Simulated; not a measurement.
# What PBE0 and CCSD(T) cost for CH4B

CH4B (SMILES [BH2-]=C) has 6 atoms, and is taken here with a charge of −1 and with spin multiplicity 3, which need not be its ground state. A run at the CCSD(T)/def2-TZVPPD level (142 basis functions) needed 30 s, on 2 threads of an Arm Neoverse V1. Every run below took under a minute.

Neighbour distances: B–C 1.57 Å, C–H 1.09 to 1.10 Å, B–H 1.23 Å. Single points, computed with an electronic-structure code. Settings: unrestricted. Each one ran with 2 threads of an Arm Neoverse V1.

| Method | Basis | Energy (hartree) | Correlation energy (hartree) | Wall time | Notes |
| --- | --- | --- | --- | --- | --- |
| PBE0 | def2-TZVPD (110 functions) | −65.18659 | – | 2.2 s | also forces |
| CCSD(T) | def2-TZVPPD (142 functions) | −65.10994 | −0.31815 | 30 s | 2 frozen orbitals |

No cost ratio is given, since the runs differ in settings. The highest filled level lies above zero in at least one run, where the extra charge is then held only by the finite basis.

The CCSD(T)/def2-TZVPPD run was launched with `dft run input.yaml --threads 2 --pin off --max-ram 4350MiB --events-out events.jsonl --progress --plain --runs-dir runs`.

Times are wall-clock times, each measured once on a host shared with other jobs, which makes it rough. The program was a development build of December 2026, and later builds may differ in speed. Unless noted, its times include a search for a lower state from other starts. Results belong to these settings; their convergence is not shown here.
